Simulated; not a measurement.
# C5H7BGeO: results and run times by method

C5H7BGeO (SMILES O=CC1=CBC=[C]1[GeH3]) has 15 atoms, and is taken here as neutral and with spin multiplicity 1. A run at the CCSD(T)/def2-SVP level (165 basis functions) needed 3.3 min, on 2 threads of an Arm Neoverse V1. Every run below took under five minutes.

Neighbour distances include: Ge–C 1.95 Å, C–O 1.22 Å, C–C 1.36 to 1.53 Å, B–C 1.57 to 1.60 Å. Single points, computed with an electronic-structure code. Each run used 2 threads of an Arm Neoverse V1.
- MP2 (def2-TZVPP, 363 functions; 16 frozen orbitals): 45 s; energy −2369.72356 hartree, correlation energy −1.35556 hartree
- CCSD(T) (def2-SVP, 165 functions; 16 frozen orbitals): 3.3 min; energy −2369.00689 hartree, correlation energy −1.22938 hartree

No cost ratio is given, since the runs differ in settings.

Another geometry was used too. Neighbour distances include: Ge–C 1.95 Å, C–O 1.21 Å, C–C 1.35 to 1.50 Å, B–C 1.56 to 1.59 Å. Single point, run with an electronic-structure code. Settings: def2-SVP (165 functions); no search from other starts. r²SCAN-D4 took 6.6 s on 2 threads of an Arm Neoverse V1. Result: energy −2371.08172 hartree, HOMO–LUMO gap 1.75 eV.

The CCSD(T)/def2-SVP run was launched with `dft run input.yaml --threads 2 --pin off --max-ram 5220MiB --events-out events.jsonl --progress --plain --runs-dir runs`.

Each time is the wall time of a single run on a host shared with other jobs, which makes it rough. The program was a development build of December 2026, and later builds may differ in speed. Unless noted, its times include a search for a lower state from other starts. Results belong to these settings; their convergence is not shown here.
